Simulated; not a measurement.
NaLu3W at 2 levels of theory: results, times and hardware

The system is a crystal of composition NaLu3W. A run at the r²SCAN level (10 atoms, 6×6×6 k mesh) finished in 72 s, on 1 thread of an Intel Xeon 6975P-C (Granite Rapids). Every run below took under five minutes.

Starting cell: 10 atoms, space group P6_3/mmc, edges of 6.410, 6.410 and 5.320 Å, angles of 90°, 90° and 120°, 18.93 Å³ per atom. Relaxation of cell and atoms, run with an electronic-structure code. Settings: plane waves to 420 eV with PAW; a 3×3×3 k mesh; no spin polarisation. PBE took 2.0 min on 1 thread of an Intel Xeon 6975P-C (Granite Rapids). Result: relaxed volume 29.41 Å³/atom, no gap.

Another cell: 10 atoms, space group P6_3/mmc, edges of 8.011, 8.011 and 5.323 Å, angles of 90°, 90° and 120°, 29.58 Å³ per atom. Single point with forces and stress, run with an electronic-structure code. Settings: plane waves to 500 eV with PAW; a 6×6×6 k mesh; no spin polarisation. r²SCAN took 72 s on 1 thread of an Intel Xeon 6975P-C (Granite Rapids). Result: no gap, pressure −0.7 GPa, largest force 0.156 eV/Å.

The r²SCAN run was launched with:
    dft run input.yaml --threads 1 --pin off --max-ram 2560MiB --backend cpu --events-out ev --progress --plain --runs-dir out

Times are wall-clock times, each measured once on a host shared with other jobs, which makes it rough. The times of the program are those of a development build of December 2026. Results belong to these settings; their convergence is not shown here.
